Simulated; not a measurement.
How long does PBE0 take for CFSiSn?

CFSiSn (SMILES F[Si-]=[C]=[Sn]) has 4 atoms, and is taken here with a charge of −1 and with spin multiplicity 3, which need not be its ground state. A run at the PBE0/def2-TZVPD level (176 basis functions) needed 99 s, on 1 thread of an AMD EPYC (Zen 3).

Neighbour distances: Sn–C 1.97 Å, Si–F 1.77 Å, Si–C 1.75 Å. Single points, computed with an electronic-structure code. Settings: unrestricted. Each one ran with 1 thread of an AMD EPYC (Zen 3).

Method     Basis                     Energy (hartree)  Wall time  Notes
r²SCAN-D4  def2-SVPD (99 functions)  −641.51869        17 s       no search from other starts; core potential
HF         STO-3G (46 functions)     −6384.02145       26 s

No cost ratio is given, since the runs differ in settings. The highest filled level lies above zero in at least one run, where the extra charge is then held only by the finite basis. ⟨S²⟩ of the unrestricted determinant reaches 3.17, against 2.00 for a pure spin state.

Another geometry was used too. Neighbour distances: Sn–C 1.95 Å, Si–F 1.72 Å, Si–C 1.78 Å. Single point, computed with an electronic-structure code. Settings: def2-TZVPD (176 functions); unrestricted; core potential. PBE0 took 99 s on 1 thread of an AMD EPYC (Zen 3). Result: energy −641.52751 hartree.

The PBE0/def2-TZVPD run was launched with:
    dft run input.yaml --threads 1 --pin off --max-ram 2610MiB --events-out events.jsonl --progress --plain --runs-dir runs

Each time is the wall time of a single run on a host shared with other jobs, which makes it rough. The program was a development build of December 2026, and later builds may differ in speed. Unless noted, its times include a search for a lower state from other starts. The results hold for the settings shown, and need not be converged.
